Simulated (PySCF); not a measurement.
# How long does PBE0 take for C5H2ClO3?

C5H2ClO3 (SMILES O=C([O-])c1ccc(Cl)o1) has 11 atoms, and is taken here with a charge of −1 and with spin multiplicity 1. An NMR calculation at the PBE0/pcSseg-1 level (170 basis functions) finished in 18 s in PySCF, on 1 thread of an Arm Neoverse V2. Every run below took under a minute.

Neighbour distances: C–Cl 1.71 Å, C–O 1.23 to 1.36 Å, C–C 1.36 to 1.57 Å, C–H 1.07 Å. NMR calculations, run with PySCF 2.14.0 (with in-house routines). Settings: density fitting. Each one ran with 1 thread of an Arm Neoverse V2.

| Method | Basis | Mean C shielding (ppm) | Mean H shielding (ppm) | HOMO–LUMO gap (eV) | Wall time | Notes |
| --- | --- | --- | --- | --- | --- | --- |
| B97-2 | 6-31++G** (178 functions) | 69.9 | 25.65 | 4.47 | 13 s |  |
| LC-ωPBE | pcSseg-1 (170 functions) | 45.4 | 24.87 | 11.05 | 18 s | continuum solvent, tetrahydrofuran |
| PBE0 | pcSseg-1 (170 functions) | 48.4 | 25.44 | 5.48 | 18 s | also field gradients |

No ratio to B97-2/6-31++G** is drawn for LC-ωPBE/pcSseg-1 or PBE0/pcSseg-1, since the runs differ in settings.

Each time is the wall time of a single run on a host shared with other jobs, which makes it rough. The results hold for the settings shown, and need not be converged.
